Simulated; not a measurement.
# The cost of calculations on C2H10AlN

C2H10AlN (SMILES CC[NH2+][AlH3-]) has 14 atoms, and is taken here as neutral and with spin multiplicity 1. A run at the r²SCAN-D4/def2-SVP level (110 basis functions) took 3.6 s, on 2 threads of an Intel Xeon at 2.5 GHz (Skylake/Cascade Lake). Every run below took under ten seconds.

Neighbour distances include: Al–N 2.05 Å, C–N 1.47 Å, C–C 1.52 Å, Al–H 1.57 to 1.58 Å. Single points, computed with an electronic-structure code. Each run used 2 threads of an Intel Xeon at 2.5 GHz (Skylake/Cascade Lake).

| Method | Basis | Energy (hartree) | Wall time | Notes |
| --- | --- | --- | --- | --- |
| r²SCAN-D4 | def2-SVP (110 functions) | −379.12278 | 3.6 s | no search from other starts |
| HF | STO-3G (34 functions) | −373.39058 | 0.46 s |  |

No cost ratio is given, since the runs differ in settings.

The r²SCAN-D4/def2-SVP run was launched with `dft run input.yaml --threads 2 --pin off --max-ram 4350MiB --events-out events.jsonl --progress --plain --runs-dir runs`.

Times are wall-clock times, each measured once on a shared host, where other jobs can slow it. The program was a development build of December 2026, and later builds may differ in speed. Unless noted, its times include a search for a lower state from other starts. The results hold for the settings shown, and need not be converged.
